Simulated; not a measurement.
# Ga27As27O at 3 levels of theory: results, times and hardware

The system is a supercell of composition Ga27As27O. A run at the HSE06 level (55 atoms, 1×1×1 shifted k mesh) needed 48 s, on one NVIDIA H100 GPU and 2 threads of an AMD EPYC 7R13 (Zen 3).

Cell: 55 atoms, edges of 12.017 Å, angles of 60°, 22.31 Å³ per atom. Single points with forces, computed with an electronic-structure code. Settings: no spin polarisation. Each one ran with one NVIDIA H100 GPU and 2 threads of an AMD EPYC 7R13 (Zen 3).

| Method | Basis | k mesh | Gap (eV) | Largest force (eV/Å) | Wall time |
| --- | --- | --- | --- | --- | --- |
| PBE | PAW (an earlier set), 420 eV | 2×2×2 shifted | none | 0.279 | 14 s |
| r²SCAN | PAW (an earlier set), 500 eV | 1×1×1 shifted | 0.08 | 0.353 | 12 s |
| HSE06 | PAW (an earlier set), 420 eV | 1×1×1 shifted | 0.28 | 0.482 | 48 s |

No ratio to PBE is drawn for r²SCAN or HSE06, since the runs differ in settings. At one k point in this cell, the results of HSE06 may be off.

Each time is the wall time of a single run on a shared host, where other jobs can slow it. Other jobs may have used the GPU too. The times of the program are those of a development build of December 2026. Gaps lie between the cell's highest filled and lowest empty level on the k mesh. The results hold for the settings shown, and need not be converged.
